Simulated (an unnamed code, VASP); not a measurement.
# Timings for CdSe2: PBE and r²SCAN

The system is a crystal of composition CdSe2. A relaxation of cell and atoms at the r²SCAN+rVV10 level (3 atoms, 6×6×6 k mesh) needed 8.2 min in VASP, with 1 MPI rank on an AMD EPYC (Zen 5).

Starting cell: 3 atoms, space group Fm-3m, edges of 4.658 Å, angles of 60°, 23.83 Å³ per atom. Relaxation of cell and atoms, run with VASP 6.6.1. Settings: plane waves to 550 eV with PAW (Cd, Se); a 6×6×6 k mesh; no spin polarisation. r²SCAN+rVV10 took 8.2 min with 1 MPI rank on an AMD EPYC (Zen 5). Result: relaxed volume 24.46 Å³/atom, no gap.

The time of r²SCAN+rVV10 includes a first relaxation with PBE, which took 59 s.

Starting cell: 3 atoms, space group Fm-3m, edges of 4.983 Å, angles of 60°, 29.16 Å³ per atom. Relaxation of cell and atoms, run with the unnamed code. Settings: plane waves to 420 eV with PAW; a 4×4×4 k mesh; no spin polarisation; PBE. Result: relaxed volume 25.10 Å³/atom, no gap.

A busy host probably lengthened the run of PBE.

Each step of the r²SCAN+rVV10 run was launched with `mpirun -np 1 vasp_std > vasp.out`.

Each time is the wall time of a single run on a shared host, where other jobs can slow it. The unnamed code was a development build of December 2026. Results belong to these settings; their convergence is not shown here.
